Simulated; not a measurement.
# What r²SCAN and HSE06 cost for AgSi17N24

The system is a supercell of composition AgSi17N24. A run at the HSE06 level (42 atoms, 1×1×1 shifted k mesh) took 95 s, on 7 threads of an Arm Neoverse V2.

Cell: 42 atoms, edges of 7.625, 7.625 and 8.731 Å, angles of 90°, 90° and 120°, 10.47 Å³ per atom. Single points with forces, populations and analysis of states, run with an electronic-structure code. Settings: a 1×1×1 shifted k mesh; spin-polarised; symmetry off. Hardware for each run: 7 threads of an Arm Neoverse V2.

| Method | Basis | Gap (eV) | Largest force (eV/Å) | Net moment (μB) | Wall time |
| --- | --- | --- | --- | --- | --- |
| r²SCAN | PAW, 500 eV | 0.44 | 0.364 | 1.00 | 26 s |
| HSE06 | PAW, 420 eV | 1.29 | 0.534 | 1.00 | 95 s |

No cost ratio is given, since the runs differ in settings. At one k point in this cell, the results of HSE06 may be off.

The HSE06 run was launched with `dft run in.yaml --threads 7 --pin off --max-ram 13300MiB --runs-dir r --events-out ev --progress --plain`.

Each time is the wall time of a single run on a shared host, where other jobs can slow it. The program was a development build of December 2026, and later builds may differ in speed. With spin, its times can include a search for a lower state. Gaps lie between the cell's highest filled and lowest empty level on the k mesh. The 1×1×1 mesh is coarse, and a denser one would cost more. Results belong to these settings; their convergence is not shown here.
